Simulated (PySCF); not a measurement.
# The cost of calculations on BSi4H7Cl2

BSi4H7Cl2 (SMILES ClB(Cl)[SiH]1[SiH2][SiH2][SiH2]1) has 14 atoms, and is taken here as neutral and with spin multiplicity 1. A TDDFT calculation at the PBE0/def2-SVPD level (226 basis functions) finished in 44 s in PySCF, on 1 thread of an Arm Neoverse V2. Every run below took under a minute.

Neighbour distances: Si–Si 2.36 to 2.38 Å, B–Cl 1.73 to 1.74 Å, B–Si 1.95 Å, Si–H 1.47 Å. TDDFT calculations with polarisability, computed with PySCF 2.14.0 (with in-house routines). Settings: density fitting. Hardware for each run: 1 thread of an Arm Neoverse V2.

| Method | Basis | Lowest singlet excitation (eV) | HOMO–LUMO gap (eV) | Wall time | Notes |
| --- | --- | --- | --- | --- | --- |
| BLYP | MINI (66 functions) | 4.05 | 3.89 | 8.6 s | 3 singlets and 2 triplets; Tamm–Dancoff |
| PBE0 | def2-SVPD (226 functions) | 4.16 | 5.34 | 44 s | 6 singlets and 2 triplets |

No cost ratio is given, since the runs differ in settings.

Each time is the wall time of a single run on a shared host, where other jobs can slow it. The results hold for the settings shown, and need not be converged.
